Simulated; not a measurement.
# How long does CCSD(T) take for CH4BO?

CH4BO has 7 atoms, and is taken here as neutral and with spin multiplicity 2. A run at the CCSD(T)/def2-TZVPP level (149 basis functions) finished in 59 s, on 2 threads of an Arm Neoverse V1. Every run below took under a minute.

Neighbour distances: B–O 1.21 Å, B–C 1.49 Å, C–H 1.08 Å, H–H 0.75 Å. No bond of normal length joins CH2BO and H2, which come within 2.94 Å. Single points, computed with an electronic-structure code. Settings: def2-TZVPP (149 functions); unrestricted. Each one ran with 2 threads of an Arm Neoverse V1.

| Method | Energy (hartree) | Correlation energy (hartree) | Wall time | Notes |
| --- | --- | --- | --- | --- |
| PBE-D4 | −140.43105 | – | 2.0 s |  |
| r²SCAN-D4 | −140.53258 | – | 4.3 s |  |
| B3LYP-D4 | −140.62895 | – | 2.1 s |  |
| PBE0-D4 | −140.43920 | – | 2.3 s |  |
| ωB97M-V | −140.54558 | – | 7.5 s |  |
| CCSD(T) | −140.32233 | −0.53621 | 59 s | 3 frozen orbitals |

No ratio to PBE-D4 is drawn for the higher levels, because of different settings or searches for a lower state.

The CCSD(T) run was launched with `dft run in.yaml --threads 2 --pin off --events-out ev --progress --plain --max-ram 4352MiB`.

Each time is the wall time of a single run on a shared host, where other jobs can slow it. The times of the program are those of a development build of December 2026. Unless noted, its times include a search for a lower state from other starts. Results belong to these settings; their convergence is not shown here.
